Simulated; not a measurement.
# The cost of calculations on C8H18O6

C8H18O6 has 32 atoms, and is taken here with a charge of +1 and with spin multiplicity 2. A run at the PBE0-D4/def2-TZVP level (542 basis functions) needed 1.8 min, on 4 threads of an AMD EPYC 7R43 (Zen 3). Every run below took under five minutes.

Neighbour distances: C–O 1.39 to 1.43 Å, C–C 1.52 Å, C–H 1.11 to 1.12 Å. Single points, computed with an electronic-structure code. Settings: def2-TZVP (542 functions); unrestricted; no search from other starts. Each one ran with 4 threads of an AMD EPYC 7R43 (Zen 3).

| Method | Energy (hartree) | Wall time | Notes |
| --- | --- | --- | --- |
| PBE-D4 | −766.09648 | 38 s | started from an earlier run |
| PBE0-D4 | −766.09588 | 1.8 min |  |

No ratio is drawn from the two times, since the runs differ in settings.

The PBE0-D4 run was launched with `dft run in.yaml --threads 4 --pin off --events-out ev --progress --plain --max-ram 9574MiB`.

Each time is the wall time of a single run on a shared host, where other jobs can slow it. The times of the program are those of a development build of December 2026. Results belong to these settings; their convergence is not shown here.
